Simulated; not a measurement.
What LDA and CCSD(T) cost for GeN3H6F

GeN3H6F (SMILES [NH2][Ge]([NH2])([NH2])[F]) has 11 atoms, and is taken here as neutral and with spin multiplicity 1. A run at the CCSD(T)/def2-TZVPP level (256 basis functions) needed 4.1 min, on 4 threads of an Arm Neoverse V2. Every run below took under five minutes.

Neighbour distances: Ge–F 1.74 Å, Ge–N 1.80 to 1.82 Å, N–H 1.01 Å. Single points, computed with an electronic-structure code. Each run used 4 threads of an Arm Neoverse V2.

Method        Basis                       Energy (hartree)  Correlation energy (hartree)  HOMO–LUMO gap (eV)  Dipole (D)  Wall time  Notes
LDA           def2-TZVPP (256 functions)  −2339.78076       –                             5.22                –           1.1 s
BLYP-D4       def2-TZVPP (256 functions)  −2344.94406       –                             5.04                –           1.9 s
B97M-V        def2-TZVPP (256 functions)  −2344.48508       –                             5.79                –           7.0 s
r²SCAN-D4     def2-TZVPP (256 functions)  −2344.80205       –                             6.11                2.50        3.9 s      also forces
CAM-B3LYP-D4  def2-TZVPP (256 functions)  −2344.97672       –                             9.77                –           2.9 s
HSE06-D4      def2-TZVPP (256 functions)  −2344.38526       –                             6.78                –           2.9 s
PBE0-D4       def2-TZVPP (256 functions)  −2344.39755       –                             7.55                –           2.7 s
PBE-QIDH      def2-TZVPP (256 functions)  −2344.03830       –                             –                   –           4.9 s      13 frozen orbitals
MP2           def2-QZVPP (497 functions)  −2343.41734       −1.48346                      –                   –           20 s       13 frozen orbitals
RPA@PBE       def2-TZVPP (256 functions)  −2343.57220       −1.76637                      –                   –           5.5 s      13 frozen orbitals
CCSD(T)       def2-TZVPP (256 functions)  −2343.08620       −1.20759                      –                   –           4.1 min    13 frozen orbitals

On like hardware and at like settings, PBE-QIDH/def2-TZVPP took about 4.5 times as long as LDA/def2-TZVPP, RPA@PBE/def2-TZVPP about 5.0 times and CCSD(T)/def2-TZVPP about 220 times. No ratio to LDA/def2-TZVPP is drawn for r²SCAN-D4/def2-TZVPP or MP2/def2-QZVPP, since the runs differ in settings.

The CCSD(T)/def2-TZVPP run was launched with:
    dft run in.yaml --threads 4 --pin off --events-out ev --progress --plain --max-ram 10444MiB

Times are wall-clock times, each measured once on a host shared with other jobs, which makes it rough. The program was a development build of December 2026, and later builds may differ in speed. Unless noted, its times include a search for a lower state from other starts. The results hold for the settings shown, and need not be converged.
